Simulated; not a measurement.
The cost of calculations on MgZnS2

The system is a periodic cell of composition MgZnS2. A run at the HSE06 level (64 atoms, 1×1×1 k mesh) took 6.2 min, on 7 threads of an Arm Neoverse V2.

Cell: 64 atoms, space group P1, edges of 11.007 Å, angles of 90°, 20.84 Å³ per atom. Single point with forces, populations and analysis of states, computed with an electronic-structure code. Settings: plane waves to 420 eV with PAW; a 1×1×1 k mesh; no spin polarisation. HSE06 took 6.2 min on 7 threads of an Arm Neoverse V2. Result: gap 3.89 eV, largest force 0.246 eV/Å.

Starting cell: 64 atoms, space group P1, edges of 11.008 Å, angles of 90°, 20.84 Å³ per atom. Relaxation of the atoms and part of the cell, run with an electronic-structure code. Further output: populations. Settings: plane waves to 420 eV with PAW; a 1×1×1 shifted k mesh; no spin polarisation; symmetry off. PBEsol took 88 s on 7 threads of an Arm Neoverse V2. Result: relaxed volume 20.84 Å³/atom, gap 3.37 eV.

Times are wall-clock times, each measured once on a host shared with other jobs, which makes it rough. The times of the program are those of a development build of December 2026. Gaps are read on the k mesh, which can miss the band edges. Results belong to these settings; their convergence is not shown here.
